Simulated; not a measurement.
What LDA and CCSD(T) cost for SbAsP2

SbAsP2 has 4 atoms, and is taken here as neutral and with spin multiplicity 1. A run at the CCSD(T)/def2-TZVPP level (182 basis functions) took 26 s, on 4 threads of an Arm Neoverse V1, building on an earlier run. Every run below took under a minute.

Neighbour distances: Sb–As 2.63 Å, Sb–P 2.54 Å, As–P 2.34 Å, P–P 2.23 Å. Single points, run with an electronic-structure code. Settings: no search from other starts; core potential; started from an earlier run. Each run used 4 threads of an Arm Neoverse V1.

Method     Basis                       Energy (hartree)  Correlation energy (hartree)  HOMO–LUMO gap (eV)  Wall time  Notes
LDA        def2-TZVP (172 functions)   −3152.82081       –                             3.73                1.2 s
BLYP-D4    def2-TZVP (172 functions)   −3158.96919       –                             3.67                2.7 s
r²SCAN-D4  def2-TZVP (172 functions)   −3158.98982       –                             4.09                6.0 s
HF         def2-TZVP (172 functions)   −3155.01708       –                             9.84                3.3 s
BHLYP-D4   def2-TZVP (172 functions)   −3158.85784       –                             6.78                3.6 s
HSE06-D4   def2-TZVP (172 functions)   −3158.42784       –                             4.58                4.2 s
PBE0-D4    def2-TZVP (172 functions)   −3158.44048       –                             5.32                3.8 s
PBE-QIDH   def2-TZVP (172 functions)   −3157.73362       –                             –                   7.5 s      23 frozen orbitals
MP2        def2-TZVP (172 functions)   −3155.92306       −0.90594                      –                   3.0 s      23 frozen orbitals
RPA@PBE    def2-TZVP (172 functions)   −3156.25108       −1.29276                      –                   4.8 s      23 frozen orbitals
CCSD(T)    def2-TZVPP (182 functions)  −3155.95713       −0.93990                      –                   26 s       23 frozen orbitals

No ratio to LDA/def2-TZVP is drawn for the higher levels, because of different settings or a start from an earlier run.

The CCSD(T)/def2-TZVPP run was launched with:
    dft run in.yaml --threads 4 --pin off --events-out ev --progress --plain --max-ram 3916MiB

Times are wall-clock times, each measured once on a shared host, where other jobs can slow it. The program was a development build of December 2026, and later builds may differ in speed. Results belong to these settings; their convergence is not shown here.
